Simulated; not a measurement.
# The cost of calculations on Ba6O5

Ba6O5 has 11 atoms, and is taken here as neutral and with spin multiplicity 3, which need not be its ground state. A run at the MP2/def2-SVP level (250 basis functions) took 24 s, on 4 threads of an Arm Neoverse V1, building on an earlier run. Every run below took under five minutes.

Neighbour distances: Ba–Ba 3.71 to 4.28 Å, Ba–O 2.32 to 2.48 Å. Single points, computed with an electronic-structure code. Settings: unrestricted; no search from other starts; core potential; started from an earlier run. Each run used 4 threads of an Arm Neoverse V1.

| Method | Basis | Energy (hartree) | Correlation energy (hartree) | Wall time | Notes |
| --- | --- | --- | --- | --- | --- |
| LDA | def2-TZVP (395 functions) | −526.82803 | – | 18 s |  |
| PBE-D4 | def2-TZVP (395 functions) | −529.59089 | – | 41 s |  |
| r²SCAN-D4 | def2-TZVP (395 functions) | −529.72606 | – | 3.1 min |  |
| HSE06-D4 | def2-TZVP (395 functions) | −529.39004 | – | 97 s |  |
| PBE0-D4 | def2-TZVP (395 functions) | −529.41391 | – | 90 s |  |
| MP2 | def2-SVP (250 functions) | −526.80595 | −1.76251 | 24 s | 5 frozen orbitals |

No ratio to PBE-D4/def2-TZVP is drawn for the higher levels, because of different settings or a start from an earlier run.

The MP2/def2-SVP run was launched with `dft run in.yaml --threads 4 --pin off --events-out ev --progress --plain --max-ram 6963MiB`.

Times are wall-clock times, each measured once on a host shared with other jobs, which makes it rough. The program was a development build of December 2026, and later builds may differ in speed. Results belong to these settings; their convergence is not shown here.
